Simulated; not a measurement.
# C5H7NO2: results and run times by method

C5H7NO2 (SMILES COc1nc(C)co1) has 15 atoms, and is taken here as neutral and with spin multiplicity 1. A run at the CCSD(T)/def2-SVP level (147 basis functions) needed 1.8 min, on 2 threads of an Intel Xeon at 2.5 GHz (Skylake/Cascade Lake).

Neighbour distances: C–O 1.32 to 1.43 Å, C–N 1.30 to 1.40 Å, C–C 1.36 to 1.49 Å, C–H 1.09 to 1.10 Å. Single points, run with an electronic-structure code. Each run used 2 threads of an Intel Xeon at 2.5 GHz (Skylake/Cascade Lake).

| Method | Basis | Energy (hartree) | Correlation energy (hartree) | Wall time | Notes |
| --- | --- | --- | --- | --- | --- |
| MP2 | def2-TZVPP (346 functions) | −399.19690 | −1.47148 | 35 s | 8 frozen orbitals |
| CCSD(T) | def2-SVP (147 functions) | −398.54843 | −1.28201 | 1.8 min | 8 frozen orbitals |

No cost ratio is given, since the runs differ in settings.

Another geometry was used too. Neighbour distances: C–O 1.33 to 1.42 Å, C–N 1.29 to 1.38 Å, C–C 1.35 to 1.48 Å, C–H 1.07 to 1.09 Å. Single point, run with an electronic-structure code. Settings: def2-SVP (147 functions); no search from other starts. r²SCAN-D4 took 5.1 s on 2 threads of an Intel Xeon at 2.5 GHz (Skylake/Cascade Lake). Result: energy −399.41144 hartree, HOMO–LUMO gap 5.32 eV.

The CCSD(T)/def2-SVP run was launched with `dft run input.yaml --threads 2 --pin off --max-ram 5220MiB --events-out events.jsonl --progress --plain --runs-dir runs`.

Times are wall-clock times, each measured once on a shared host, where other jobs can slow it. The times of the program are those of a development build of December 2026. Unless noted, its times include a search for a lower state from other starts. Results belong to these settings; their convergence is not shown here.
